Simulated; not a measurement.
# How long does r²SCAN take for LiCoAs?

The system is a crystal of composition LiCoAs. A run at the r²SCAN level (6 atoms, 10×10×6 k mesh) needed 61 s, on 1 thread of an Arm Neoverse V1. Every run below took under five minutes.

Cell: 6 atoms, space group P4/nmm, edges of 3.708, 3.708 and 6.122 Å, angles of 90°, 14.03 Å³ per atom. Single points with forces and stress, run with an electronic-structure code. Settings: a 10×10×6 k mesh; no spin polarisation. Hardware for each run: 1 thread of an Arm Neoverse V1.
- PBE (plane waves to 420 eV with PAW; also populations and fields on a grid): 26 s; no gap, pressure 3.0 GPa, largest force 0.491 eV/Å
- r²SCAN (plane waves to 500 eV with PAW): 61 s; no gap, pressure 0.2 GPa, largest force 0.097 eV/Å

No cost ratio is given, since the runs differ in settings.

The r²SCAN run was launched with `dft run input.yaml --threads 1 --pin off --max-ram 2560MiB --backend cpu --events-out ev --progress --plain --runs-dir out`.

Each time is the wall time of a single run on a shared host, where other jobs can slow it. The program was a development build of December 2026, and later builds may differ in speed. The results hold for the settings shown, and need not be converged.
